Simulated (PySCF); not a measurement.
# Timings for SiPH5: HF, CCSD(T) and more

SiPH5 has 7 atoms, and is taken here with a charge of −1 and with spin multiplicity 2. A run at the CCSD(T)/ma-def2-TZVP level (112 basis functions) finished in 79 s in PySCF, on 1 thread of an Intel Xeon 6975P-C (Granite Rapids). Every run below took under five minutes.

Neighbour distances: Si–P 2.61 Å, P–H 1.43 Å, Si–H 1.52 to 1.57 Å. Single points, computed with PySCF 2.14.0 (with in-house routines). Settings: ma-def2-TZVP (112 functions); unrestricted. Each one ran with 1 thread of an Intel Xeon 6975P-C (Granite Rapids).

| Method | Energy (hartree) | Correlation energy (hartree) | Wall time | Notes |
| --- | --- | --- | --- | --- |
| HF | −632.54407 | – | 0.57 s | density fitting |
| PBE0-D3(BJ) | −633.58548 | – | 2.0 s | density fitting |
| MP2 | −632.83624 | −0.29215 | 2.5 s | 10 frozen orbitals |
| CCSD(T) | −632.90162 | −0.35754 | 79 s | 10 frozen orbitals |

No ratio to HF is drawn for PBE0-D3(BJ), MP2 or CCSD(T), because of different settings or a very short run. The highest filled level lies above zero in at least one run, where the extra charge is then held only by the finite basis. MP2 gives 82 % of the correlation energy of CCSD(T).

Times are wall-clock times, each measured once on a shared host, where other jobs can slow it. Results belong to these settings; their convergence is not shown here.
